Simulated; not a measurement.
The cost of calculations on CH2F2OSi

CH2F2OSi (SMILES F[Si]1(F)CO1) has 7 atoms, and is taken here as neutral and with spin multiplicity 1. A run at the CCSD(T)/def2-TZVPP level (194 basis functions) finished in 36 s, on 2 threads of an Arm Neoverse V2. Every run below took under a minute.

Neighbour distances include: Si–F 1.57 Å, Si–O 1.61 Å, Si–C 1.77 Å, C–O 1.54 Å. Single points, computed with an electronic-structure code. Each one ran with 2 threads of an Arm Neoverse V2.

Method     Basis                       Energy (hartree)  Correlation energy (hartree)  HOMO–LUMO gap (eV)  Dipole (D)  Wall time  Notes
LDA        def2-TZVPP (194 functions)  −600.66744        –                             5.77                –           1.1 s
BLYP-D4    def2-TZVPP (194 functions)  −603.94945        –                             5.83                –           2.0 s
B97M-V     def2-TZVPP (194 functions)  −603.81450        –                             6.60                –           9.5 s
r²SCAN-D4  def2-TZVPP (194 functions)  −603.81828        –                             6.63                1.69        6.0 s      also forces
HSE06-D4   def2-TZVPP (194 functions)  −603.52401        –                             7.56                –           3.3 s
LC-ωPBE    def2-TZVPP (194 functions)  −603.70835        –                             13.53               –           2.8 s
PBE0-D4    def2-TZVPP (194 functions)  −603.54395        –                             8.35                –           3.2 s
B2PLYP     def2-TZVPP (194 functions)  −603.67938        –                             –                   –           6.0 s      9 frozen orbitals
MP2        def2-QZVPP (358 functions)  −603.09498        −1.09424                      –                   –           18 s       9 frozen orbitals
RPA@PBE    def2-TZVPP (194 functions)  −603.44668        −1.53492                      –                   –           5.5 s      9 frozen orbitals
CCSD(T)    def2-TZVPP (194 functions)  −603.02880        −1.05276                      –                   –           36 s       9 frozen orbitals

At the same numerical settings on the same kind of machine, B2PLYP/def2-TZVPP took about 5.7 times as long as LDA/def2-TZVPP, RPA@PBE/def2-TZVPP about 5.2 times and CCSD(T)/def2-TZVPP about 34 times. No ratio to LDA/def2-TZVPP is drawn for r²SCAN-D4/def2-TZVPP or MP2/def2-QZVPP, since the runs differ in settings.

The CCSD(T)/def2-TZVPP run was launched with:
    dft run in.yaml --threads 2 --pin off --events-out ev --progress --plain --max-ram 4352MiB

Times are wall-clock times, each measured once on a shared host, where other jobs can slow it. The program was a development build of December 2026, and later builds may differ in speed. Unless noted, its times include a search for a lower state from other starts. The results hold for the settings shown, and need not be converged.
